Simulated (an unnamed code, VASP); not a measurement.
# CaTlCl3 at 4 levels of theory: results, times and hardware

The system is a crystal of composition CaTlCl3. A run at the HSE06 level (5 atoms, 4×4×4 k mesh) took 92 s in the unnamed code, on 4 threads of an Intel Xeon Platinum 8488C (Sapphire Rapids).

Cell: 5 atoms, space group Pm-3m, edges of 5.335 Å, angles of 90°, 30.37 Å³ per atom. Single points with forces and stress, run with the unnamed code. Settings: a 4×4×4 k mesh; no spin polarisation.

| Method | Basis | Gap (eV) | Pressure (GPa) | Wall time | Hardware | Notes |
| --- | --- | --- | --- | --- | --- | --- |
| PBE | PAW, 420 eV | 3.99 | 0.9 | 1.0 s | 4 threads, Arm Neoverse V1 |  |
| r²SCAN | PAW, 500 eV | 4.48 | 0.0 | 6.7 s | 2 threads, Arm Neoverse N1 |  |
| HSE06 | PAW, 420 eV | 5.20 | 0.7 | 92 s | 4 threads, Intel Xeon Platinum 8488C (Sapphire Rapids) | also bands on a path and fields on a grid |

No ratio to PBE is drawn for r²SCAN or HSE06, since the runs differ in hardware and settings. From PBE to HSE06 the gap goes from 3.99 to 5.20 eV.

Starting cell: 5 atoms, space group Pm-3m, edges of 5.279 Å, angles of 90°, 29.43 Å³ per atom. Relaxation of cell and atoms, computed with VASP 6.6.1. Settings: plane waves to 550 eV with PAW (Ca_sv, Cl, Tl_d); a 4×4×4 k mesh; no spin polarisation. r²SCAN+rVV10 result: relaxed volume 29.82 Å³/atom, gap 4.43 eV.

The HSE06 run was launched with `dft run input.yaml --threads 4 --pin off --max-ram 4608MiB --backend cpu --events-out ev --progress --plain --runs-dir out`.

Times are wall-clock times, each measured once on a host shared with other jobs, which makes it rough. The times of the unnamed code are those of a development build of December 2026. Gaps are read on the k mesh, which can miss the band edges. The results hold for the settings shown, and need not be converged.
